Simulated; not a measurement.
# What HF and B3LYP cost for GaH3S2O

GaH3S2O (SMILES [OH][Ga]([SH])[SH]) has 7 atoms, and is taken here as neutral and with spin multiplicity 3, which need not be its ground state. A run at the B3LYP/6-31G* level (94 basis functions) took 50 s, on 1 thread of an Arm Neoverse V1.

Neighbour distances: Ga–S 2.18 to 2.20 Å, Ga–O 1.78 Å, S–H 1.34 Å, O–H 0.96 Å. Single points, computed with an electronic-structure code. Settings: unrestricted. Each run used 1 thread of an Arm Neoverse V1.

| Method | Basis | Energy (hartree) | Wall time |
| --- | --- | --- | --- |
| HF | STO-3G (44 functions) | −2762.92719 | 5.4 s |
| B3LYP | 6-31G* (94 functions) | −2797.95009 | 50 s |

No ratio is drawn from the two times, since the runs differ in settings.

The B3LYP/6-31G* run was launched with `dft run in.yaml --threads 1 --pin off --max-ram 2610MiB --events-out events.jsonl --progress --plain --runs-dir runs`.

Each time is the wall time of a single run on a shared host, where other jobs can slow it. The times of the program are those of a development build of December 2026. Unless noted, its times include a search for a lower state from other starts. Results belong to these settings; their convergence is not shown here.
